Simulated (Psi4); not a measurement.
# The cost of calculations on CHBFO

CHBFO (SMILES [O+]#CBF) has 5 atoms, and is taken here with a charge of +1 and with spin multiplicity 1. A run at the CCSD(T)/def2-SVPD level (94 basis functions) finished in 94 s in Psi4, on 1 thread of an Intel Xeon Platinum 8488C (Sapphire Rapids). Every run below took under five minutes.

Neighbour distances: C–O 1.10 Å, B–F 1.27 Å, B–C 1.60 Å, B–H 1.18 Å. Single points, computed with Psi4 1.11.

| Method | Basis | Energy (hartree) | Correlation energy (hartree) | HOMO–LUMO gap (eV) | Wall time | Hardware | Notes |
| --- | --- | --- | --- | --- | --- | --- | --- |
| PBE | def2-TZVP (130 functions) | −238.16174 | – | 4.16 | 14 s | 1 thread, Intel Xeon 6975P-C (Granite Rapids) |  |
| HF | def2-SVP (61 functions) | −236.98454 | – | 15.37 | 1.6 s | 1 thread, Intel Xeon 6975P-C (Granite Rapids) |  |
| B3LYP | 6-31G* (62 functions) | −238.32312 | – | 6.48 | 5.7 s | 1 thread, Intel Xeon 6975P-C (Granite Rapids) | Cartesian functions |
| PBE0 | def2-SVP (61 functions) | −237.87982 | – | 6.89 | 7.5 s | 1 thread, Intel Xeon 6975P-C (Granite Rapids) | also forces |
| MP2 | aug-cc-pVDZ (101 functions) | −237.77624 | −0.57625 | – | 6.0 s | 1 thread, Intel Xeon 6975P-C (Granite Rapids) | 4 frozen orbitals |
| MP3 | 6-311+G** (94 functions) | −237.82719 | −0.58822 | – | 7.5 s | 1 thread, Intel Xeon Platinum 8581C (Emerald Rapids) | 4 frozen orbitals; Cholesky decomposition |
| CCSD(T) | def2-SVPD (94 functions) | −237.59232 | −0.59912 | – | 94 s | 1 thread, Intel Xeon Platinum 8488C (Sapphire Rapids) | 4 frozen orbitals |

No ratio to PBE/def2-TZVP is drawn for the higher levels, since the runs differ in hardware or settings.

The CCSD(T)/def2-SVPD run was launched with `python job.py`.

Each time is the wall time of a single run on a host shared with other jobs, which makes it rough. Results belong to these settings; their convergence is not shown here.
